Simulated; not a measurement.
# PdCl4: results and run times by method

The system is a crystal of composition PdCl4. A run at the r²SCAN level (5 atoms, 6×6×10 k mesh) took 41 s, on 1 thread of an Arm Neoverse V2.

Cell: 5 atoms, space group Cmmm, edges of 6.030, 6.030 and 3.541 Å, angles of 90°, 90° and 97.6°, 25.53 Å³ per atom. Single points with forces and stress, run with an electronic-structure code. Settings: a 6×6×10 k mesh; no spin polarisation. Hardware for each run: 1 thread of an Arm Neoverse V2.

| Method | Basis | Gap (eV) | Pressure (GPa) | Largest force (eV/Å) | Wall time | Notes |
| --- | --- | --- | --- | --- | --- | --- |
| PBE | PAW, 420 eV | none | 0.0 | 0.001 | 84 s | also bands on a path, DOS, Bader charges, populations and fields on a grid |
| r²SCAN | PAW, 500 eV | none | −1.7 | 0.150 | 41 s |  |

No ratio is drawn from the two times, since the runs differ in settings.

The r²SCAN run was launched with `dft run input.yaml --threads 1 --pin off --max-ram 2560MiB --backend cpu --events-out ev --progress --plain --runs-dir out`.

Times are wall-clock times, each measured once on a shared host, where other jobs can slow it. The program was a development build of December 2026, and later builds may differ in speed. The results hold for the settings shown, and need not be converged.
